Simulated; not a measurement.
# The cost of calculations on CH13InNSbSi3

CH13InNSbSi3 has 20 atoms, and is taken here as neutral and with spin multiplicity 1. A run at the CCSD(T)/def2-TZVPP level (470 basis functions) needed 29 s, on one NVIDIA H100 GPU and 4 threads of an AMD EPYC 7R13 (Zen 3). Every run below took under a minute.

Neighbour distances include: In–Sb 2.81 Å, In–Si 2.58 Å, C–Sb 2.21 Å, In–N 2.51 Å. Single points, run with an electronic-structure code. Settings: core potential. Each one ran with one NVIDIA H100 GPU and 4 threads of an AMD EPYC 7R13 (Zen 3).

| Method | Basis | Energy (hartree) | Correlation energy (hartree) | HOMO–LUMO gap (eV) | Dipole (D) | Wall time | Notes |
| --- | --- | --- | --- | --- | --- | --- | --- |
| LDA | def2-TZVPP (470 functions) | −1394.56823 | – | 3.11 | – | 4.6 s |  |
| BLYP-D4 | def2-TZVPP (470 functions) | −1399.51040 | – | 3.19 | – | 4.6 s |  |
| B97M-V | def2-TZVPP (470 functions) | −1399.40496 | – | 3.44 | – | 4.9 s |  |
| r²SCAN-D4 | def2-TZVPP (470 functions) | −1399.66679 | – | 3.60 | 2.21 | 4.7 s | also forces |
| HSE06-D4 | def2-TZVPP (470 functions) | −1399.14193 | – | 4.06 | – | 4.2 s |  |
| PBE0-D4 | def2-TZVPP (470 functions) | −1399.17268 | – | 4.80 | – | 4.0 s |  |
| r²SCANh-D4 | def2-TZVPP (470 functions) | −1399.63279 | – | 4.17 | – | 3.1 s |  |
| B2PLYP | def2-TZVPP (470 functions) | −1398.75216 | – | – | – | 6.0 s | 25 frozen orbitals |
| MP2 | def2-QZVPP (878 functions) | −1397.19316 | −1.91935 | – | – | 8.1 s | 25 frozen orbitals |
| RPA@PBE | def2-TZVPP (470 functions) | −1397.46324 | −2.34245 | – | – | 4.6 s | 25 frozen orbitals |
| CCSD(T) | def2-TZVPP (470 functions) | −1396.79574 | −1.55672 | – | – | 29 s | 25 frozen orbitals |

No ratio to LDA/def2-TZVPP is drawn for the higher levels, because of different settings or a GPU on a shared host.

The CCSD(T)/def2-TZVPP run was launched with `dft run in.yaml --threads 4 --pin off --events-out ev --progress --plain --max-ram 46080MiB --backend cuda --devices 0, --max-vram 37GiB`.

Times are wall-clock times, each measured once on a shared host, where other jobs can slow it. Other jobs may have used the GPU too. The program was a development build of December 2026, and later builds may differ in speed. Unless noted, its times include a search for a lower state from other starts. Results belong to these settings; their convergence is not shown here.
